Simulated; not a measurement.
# The cost of calculations on CH2NSi

CH2NSi has 5 atoms, and is taken here with a charge of −1 and with spin multiplicity 1. A run at the CCSD(T)/def2-TZVPPD level (156 basis functions) took 20 s, on 2 threads of an Arm Neoverse V1.

Neighbour distances: Si–N 1.58 Å, Si–C 1.73 Å, C–H 1.08 Å. Single points, computed with an electronic-structure code. Settings: def2-TZVPPD (156 functions). Hardware for each run: 2 threads of an Arm Neoverse V1.

| Method | Energy (hartree) | Correlation energy (hartree) | HOMO–LUMO gap (eV) | Wall time | Notes |
| --- | --- | --- | --- | --- | --- |
| PBE-D4 | −383.26883 | – | – | 1.4 s |  |
| r²SCAN-D4 | −383.44138 | – | – | 3.3 s |  |
| B3LYP-D4 | −383.55034 | – | – | 2.0 s |  |
| PBE0-D4 | −383.28327 | – | 3.80 | 1.8 s |  |
| ωB97M-V | −383.46371 | – | – | 7.5 s |  |
| CCSD(T) | −382.88576 | −0.55590 | – | 20 s | 7 frozen orbitals |

On like hardware and at like settings, r²SCAN-D4 took about 2.3 times as long as PBE-D4, ωB97M-V about 5.3 times and CCSD(T) about 14 times.

The CCSD(T) run was launched with `dft run in.yaml --threads 2 --pin off --events-out ev --progress --plain --max-ram 4352MiB`.

Times are wall-clock times, each measured once on a host shared with other jobs, which makes it rough. The times of the program are those of a development build of December 2026. Unless noted, its times include a search for a lower state from other starts. The results hold for the settings shown, and need not be converged.
